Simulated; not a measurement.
# Timings for Bi3Te: PBE, PBE0 and more

Bi3Te has 4 atoms, and is taken here with a charge of −1 and with spin multiplicity 1. A run at the PBE0-D4/def2-TZVPD level (227 basis functions) took 6.0 s, on 4 threads of an Intel Xeon 6975P-C (Granite Rapids). Every run below took under ten seconds.

Neighbour distances: Bi–Bi 2.99 to 3.02 Å, Bi–Te 2.94 Å. Single points, run with an electronic-structure code. Settings: def2-TZVPD (227 functions); no search from other starts; core potential. Each run used 4 threads of an Intel Xeon 6975P-C (Granite Rapids).
- PBE-D4 (started from an earlier run): 2.8 s; energy −912.24541 hartree, HOMO–LUMO gap 0.65 eV
- r²SCAN-D4 (started from an earlier run): 6.0 s; energy −912.55159 hartree, HOMO–LUMO gap 0.78 eV
- PBE0-D4: 6.0 s; energy −912.17373 hartree, HOMO–LUMO gap 1.89 eV

No ratio to PBE-D4 is drawn for r²SCAN-D4 or PBE0-D4, because of different settings or a start from an earlier run. The highest filled level lies above zero in at least one run, where the extra charge is then held only by the finite basis.

The PBE0-D4 run was launched with `dft run in.yaml --threads 4 --pin off --events-out ev --progress --plain --max-ram 8704MiB`.

Each time is the wall time of a single run on a host shared with other jobs, which makes it rough. The program was a development build of December 2026, and later builds may differ in speed. The results hold for the settings shown, and need not be converged.
